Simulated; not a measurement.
What PBE and CCSD(T) cost for C5H10O2

C5H10O2 has 17 atoms, and is taken here with a charge of +1 and with spin multiplicity 2. A run at the CCSD(T)/def2-TZVPP level (357 basis functions) needed 2.2 min, on one NVIDIA H100 GPU and 2 threads of an AMD EPYC 7R13 (Zen 3). Every run below took under five minutes.

Neighbour distances: C–O 1.20 to 1.35 Å, C–C 1.51 to 1.53 Å, O–H 0.97 Å, C–H 1.09 Å. Single points, computed with an electronic-structure code. Settings: unrestricted. Each one ran with one NVIDIA H100 GPU and 2 threads of an AMD EPYC 7R13 (Zen 3).

Method     Basis                       Energy (hartree)  Correlation energy (hartree)  Wall time  Notes
PBE-D4     def2-TZVPP (357 functions)  −346.39794        –                             9.0 s
r²SCAN-D4  def2-TZVPP (357 functions)  −346.62017        –                             13 s
B3LYP-D4   def2-TZVPP (357 functions)  −346.82606        –                             12 s
PBE0-D4    def2-TZVPP (357 functions)  −346.41102        –                             7.5 s
ωB97M-V    def2-TZVPP (357 functions)  −346.64714        –                             8.0 s
B2PLYP     def2-TZVPP (357 functions)  −346.51059        –                             6.0 s      7 frozen orbitals
MP2        def2-QZVPP (699 functions)  −346.08665        −1.34511                      19 s       7 frozen orbitals
CCSD(T)    def2-TZVPP (357 functions)  −346.10303        −1.37734                      2.2 min    7 frozen orbitals

No ratio to PBE-D4/def2-TZVPP is drawn for the higher levels, because of different settings or searches for a lower state.

The CCSD(T)/def2-TZVPP run was launched with:
    dft run in.yaml --threads 2 --pin off --events-out ev --progress --plain --max-ram 20480MiB --backend cuda --devices 0, --max-vram 18GiB

Times are wall-clock times, each measured once on a shared host, where other jobs can slow it. Other jobs may have used the GPU too. The program was a development build of December 2026, and later builds may differ in speed. Unless noted, its times include a search for a lower state from other starts. The results hold for the settings shown, and need not be converged.
